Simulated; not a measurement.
# How long does CCSD(T) take for C3H6BeLi?

C3H6BeLi has 11 atoms, and is taken here as neutral and with spin multiplicity 2. A run at the CCSD(T)/def2-SVP level (90 basis functions) needed 21 s, on 2 threads of an Arm Neoverse V1.

Neighbour distances include: C–C 1.39 to 1.50 Å, Be–C 1.67 Å, Li–C 2.09 to 2.39 Å, Li–Be 2.62 Å. Single points, run with an electronic-structure code. Settings: unrestricted. Each run used 2 threads of an Arm Neoverse V1.
- PBE0 (def2-TZVPD, 204 functions; also forces): 11 s; energy −139.99018 hartree, dipole 4.93 D
- MP2 (def2-TZVPP, 215 functions; 3 frozen orbitals): 11 s; energy −139.79101 hartree, correlation energy −0.61923 hartree
- CCSD(T) (def2-SVP, 90 functions; 3 frozen orbitals): 21 s; energy −139.54396 hartree, correlation energy −0.52364 hartree

No ratio to PBE0/def2-TZVPD is drawn for MP2/def2-TZVPP or CCSD(T)/def2-SVP, since the runs differ in settings.

The CCSD(T)/def2-SVP run was launched with `dft run input.yaml --threads 2 --pin off --max-ram 4350MiB --events-out events.jsonl --progress --plain --runs-dir runs`.

Each time is the wall time of a single run on a host shared with other jobs, which makes it rough. The program was a development build of December 2026, and later builds may differ in speed. Unless noted, its times include a search for a lower state from other starts. Results belong to these settings; their convergence is not shown here.
